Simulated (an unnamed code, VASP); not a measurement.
# How long does r²SCAN take for KLu?

The system is a crystal of composition KLu. A run at the r²SCAN level (2 atoms, 8×8×8 k mesh) finished in 3.8 min in VASP, with 1 MPI rank on an AMD EPYC 7R13 (Zen 3).

Starting cell: 2 atoms, space group Pm-3m, edges of 3.986 Å, angles of 90°, 31.67 Å³ per atom. Relaxation of cell and atoms, computed with the unnamed code. Settings: plane waves to 420 eV with PAW; a 4×4×4 k mesh; no spin polarisation; PBE. Result: relaxed volume 40.92 Å³/atom, no gap.

Another cell: 2 atoms, space group Pm-3m, edges of 4.220 Å, angles of 90°, 37.57 Å³ per atom. Single point with fields on a grid, computed with VASP 6.6.1. Settings: plane waves to 660 eV with PAW (K_sv, Lu); an 8×8×8 k mesh; no spin polarisation. r²SCAN took 3.8 min with 1 MPI rank on an AMD EPYC 7R13 (Zen 3). Result: no gap, pressure 1.8 GPa.

The time of r²SCAN includes a first step with PBE, which took 47 s. A busy host probably lengthened the run of r²SCAN.

Each step of the r²SCAN run was launched with `mpirun -np 1 vasp_std > vasp.out`.

Times are wall-clock times, each measured once on a shared host, where other jobs can slow it. Results belong to these settings; their convergence is not shown here.
